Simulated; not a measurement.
# The cost of calculations on NaCdF3

The system is a crystal of composition NaCdF3. A relaxation of cell and atoms at the r²SCAN+rVV10 level (10 atoms, 6×6×6 k mesh) finished in 33 s, on 4 threads of an Arm Neoverse V2.

Starting cell: 10 atoms, space group I4/mcm, edges of 6.003 Å, angles of 121°, 121° and 88.2°, 15.05 Å³ per atom. Relaxation of cell and atoms, computed with an electronic-structure code. Settings: plane waves to 500 eV with PAW; a 6×6×6 k mesh; no spin polarisation. r²SCAN+rVV10 took 33 s on 4 threads of an Arm Neoverse V2. Result: relaxed volume 14.81 Å³/atom, gap 3.47 eV.

Starting cell: 10 atoms, space group I4/mcm, edges of 5.857 Å, angles of 120.2°, 120.2° and 89.7°, 14.18 Å³ per atom. Relaxation of cell and atoms, run with an electronic-structure code. Settings: plane waves to 420 eV with PAW; a 6×6×6 k mesh; no spin polarisation. PBEsol took 38 s on 4 threads of an Arm Neoverse V2. Result: relaxed volume 15.05 Å³/atom, gap 2.76 eV.

The r²SCAN+rVV10 run was launched with `dft run input.yaml --threads 4 --pin off --max-ram 4608MiB --backend cpu --events-out ev --progress --plain --runs-dir out`.

Times are wall-clock times, each measured once on a host shared with other jobs, which makes it rough. The times of the program are those of a development build of December 2026. Gaps are read on the k mesh, which can miss the band edges. Results belong to these settings; their convergence is not shown here.
